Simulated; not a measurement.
# Timings for CH5AlGeSi: HF and r²SCAN

CH5AlGeSi has 9 atoms, and is taken here as neutral and with spin multiplicity 1. A run at the r²SCAN-D4/def2-SVP level (107 basis functions) took 4.5 s, on 2 threads of an Intel Xeon at 2.5 GHz (Skylake/Cascade Lake). Every run below took under ten seconds.

Neighbour distances include: Al–Ge 2.94 Å, Ge–C 1.86 Å, Al–Si 2.48 Å, Si–C 1.84 Å. Single points, computed with an electronic-structure code. Each run used 2 threads of an Intel Xeon at 2.5 GHz (Skylake/Cascade Lake).

| Method | Basis | Energy (hartree) | Wall time | Notes |
| --- | --- | --- | --- | --- |
| r²SCAN-D4 | def2-SVP (107 functions) | −2649.38734 | 4.5 s | no search from other starts |
| HF | STO-3G (46 functions) | −2616.49986 | 1.1 s |  |

No ratio is drawn from the two times, since the runs differ in settings.

The r²SCAN-D4/def2-SVP run was launched with `dft run input.yaml --threads 2 --pin off --max-ram 4350MiB --events-out events.jsonl --progress --plain --runs-dir runs`.

Each time is the wall time of a single run on a host shared with other jobs, which makes it rough. The times of the program are those of a development build of December 2026. Unless noted, its times include a search for a lower state from other starts. Results belong to these settings; their convergence is not shown here.
